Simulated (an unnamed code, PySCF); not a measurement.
# C5H7FNO: results and run times by method

C5H7FNO (SMILES FCC[n+]1ccoc1) has 15 atoms, and is taken here with a charge of +1 and with spin multiplicity 1. A run at the CCSD(T)/def2-SVP level (147 basis functions) finished in 41 s in the unnamed code, on 4 threads of an Arm Neoverse V1.

Neighbour distances include: C–F 1.37 Å, C–O 1.30 to 1.34 Å, C–N 1.32 to 1.45 Å, C–C 1.36 to 1.53 Å. NMR calculations, computed with PySCF 2.14.0 (with in-house routines). Settings: pcSseg-1 (171 functions); density fitting. Each run used 1 thread of an Arm Neoverse N1.

| Method | Mean C shielding (ppm) | Mean H shielding (ppm) | HOMO–LUMO gap (eV) | Notes |
| --- | --- | --- | --- | --- |
| revPBE | 68.8 | 25.25 | 4.77 | continuum solvent, benzene |
| PBE0 | 70.5 | 25.19 | 6.81 | also field gradients |

Another geometry was used too. Neighbour distances include: C–F 1.38 Å, C–O 1.31 to 1.37 Å, C–N 1.32 to 1.48 Å, C–C 1.35 to 1.52 Å. Single points, run with the unnamed code. Hardware for each run: 4 threads of an Arm Neoverse V1.

| Method | Basis | Energy (hartree) | Correlation energy (hartree) | Wall time | Notes |
| --- | --- | --- | --- | --- | --- |
| MP2 | def2-TZVPP (346 functions) | −423.55063 | −1.47260 | 9.3 s | 8 frozen orbitals |
| CCSD(T) | def2-SVP (147 functions) | −422.86319 | −1.27626 | 41 s | 8 frozen orbitals |

No cost ratio is given, since the runs differ in settings.

Another geometry was used too. Neighbour distances include: C–F 1.35 Å, C–O 1.30 to 1.34 Å, C–N 1.32 to 1.44 Å, C–C 1.36 to 1.54 Å. Single point, run with the unnamed code. Settings: def2-SVP (147 functions); no search from other starts. r²SCAN-D4 took 1.9 s on 4 threads of an Arm Neoverse V1. Result: energy −423.73570 hartree.

The CCSD(T)/def2-SVP run was launched with `dft run input.yaml --threads 4 --pin off --max-ram 7830MiB --events-out events.jsonl --progress --plain --runs-dir runs`.

Times are wall-clock times, each measured once on a host shared with other jobs, which makes it rough. The times of the unnamed code are those of a development build of December 2026. Unless noted, its times include a search for a lower state from other starts. Results belong to these settings; their convergence is not shown here.
